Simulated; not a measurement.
What HF and r²SCAN cost for Si2H2OF

Si2H2OF (SMILES O=[SiH][SiH]F) has 6 atoms, and is taken here as neutral and with spin multiplicity 2. A run at the r²SCAN-D4/def2-SVP level (74 basis functions) needed 6.3 s, on 1 thread of an Intel Xeon at 2.5 GHz (Skylake/Cascade Lake).

Neighbour distances: Si–Si 2.26 Å, Si–F 1.64 Å, Si–O 1.51 Å, Si–H 1.46 to 1.47 Å. Single points, computed with an electronic-structure code. Settings: unrestricted. Hardware for each run: 1 thread of an Intel Xeon at 2.5 GHz (Skylake/Cascade Lake).

Method     Basis                    Energy (hartree)  Wall time  Notes
r²SCAN-D4  def2-SVP (74 functions)  −754.78952        6.3 s      no search from other starts
HF         STO-3G (30 functions)    −744.16206        3.3 s

No ratio is drawn from the two times, since the runs differ in settings. ⟨S²⟩ of the unrestricted determinant reaches 1.24, against 0.75 for a pure spin state.

The r²SCAN-D4/def2-SVP run was launched with:
    dft run input.yaml --threads 1 --pin off --max-ram 2610MiB --events-out events.jsonl --progress --plain --runs-dir runs

Each time is the wall time of a single run on a shared host, where other jobs can slow it. The times of the program are those of a development build of December 2026. Unless noted, its times include a search for a lower state from other starts. Results belong to these settings; their convergence is not shown here.
